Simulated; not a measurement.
# Timings for C3H8BFN2: r²SCAN, CCSD(T) and more

C3H8BFN2 (SMILES C=CN(C)B(N)F) has 15 atoms, and is taken here as neutral and with spin multiplicity 1. A run at the CCSD(T)/def2-SVP level (138 basis functions) finished in 32 s, on 4 threads of an Arm Neoverse V1. Every run below took under a minute.

Neighbour distances include: B–F 1.35 Å, C–N 1.39 to 1.46 Å, C–C 1.35 Å, B–N 1.41 to 1.44 Å. Single points, computed with an electronic-structure code. Hardware for each run: 4 threads of an Arm Neoverse V1.

| Method | Basis | Energy (hartree) | Correlation energy (hartree) | Wall time | Notes |
| --- | --- | --- | --- | --- | --- |
| MP2 | def2-TZVPP (329 functions) | −352.81814 | −1.26297 | 8.7 s | 7 frozen orbitals |
| CCSD(T) | def2-SVP (138 functions) | −352.24613 | −1.09856 | 32 s | 7 frozen orbitals |

No ratio is drawn from the two times, since the runs differ in settings.

Another geometry was used too. Neighbour distances include: B–F 1.35 Å, C–N 1.39 to 1.45 Å, C–C 1.33 Å, B–N 1.40 to 1.42 Å. Single point, run with an electronic-structure code. Settings: def2-SVP (138 functions); no search from other starts. r²SCAN-D4 took 2.0 s on 4 threads of an Arm Neoverse V1. Result: energy −352.99846 hartree.

The CCSD(T)/def2-SVP run was launched with `dft run input.yaml --threads 4 --pin off --max-ram 7830MiB --events-out events.jsonl --progress --plain --runs-dir runs`.

Each time is the wall time of a single run on a host shared with other jobs, which makes it rough. The times of the program are those of a development build of December 2026. Unless noted, its times include a search for a lower state from other starts. The results hold for the settings shown, and need not be converged.
